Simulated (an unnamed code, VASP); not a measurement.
# Timings for HfSb2: PBE and r²SCAN

The system is a crystal of composition HfSb2. A run at the r²SCAN level (3 atoms, 10×10×10 k mesh) took 4.1 min in VASP, with 1 MPI rank on an Intel Xeon.

Starting cell: 3 atoms, space group I4/mmm, edges of 5.494 Å, angles of 139.5°, 139.5° and 58.6°, 23.10 Å³ per atom. Relaxation of cell and atoms, run with the unnamed code. Settings: plane waves to 420 eV with PAW; an 18×18×18 k mesh; no spin polarisation; PBE. Result: relaxed volume 23.12 Å³/atom, no gap.

Another cell: 3 atoms, space group I4/mmm, edges of 4.692 Å, angles of 116.5°, 116.5° and 96.1°, 25.46 Å³ per atom. Single point with forces and stress, run with VASP 6.6.1. Settings: plane waves to 550 eV with PAW (Hf_pv, Sb); a 10×10×10 k mesh; no spin polarisation. r²SCAN took 4.1 min with 1 MPI rank on an Intel Xeon. Result: no gap, pressure 9.2 GPa.

The time of r²SCAN includes a first step with PBE, which took 60 s.

Each step of the r²SCAN run was launched with `mpirun -np 1 vasp_std > vasp.out`.

Each time is the wall time of a single run on a host shared with other jobs, which makes it rough. The unnamed code was a development build of December 2026. The results hold for the settings shown, and need not be converged.
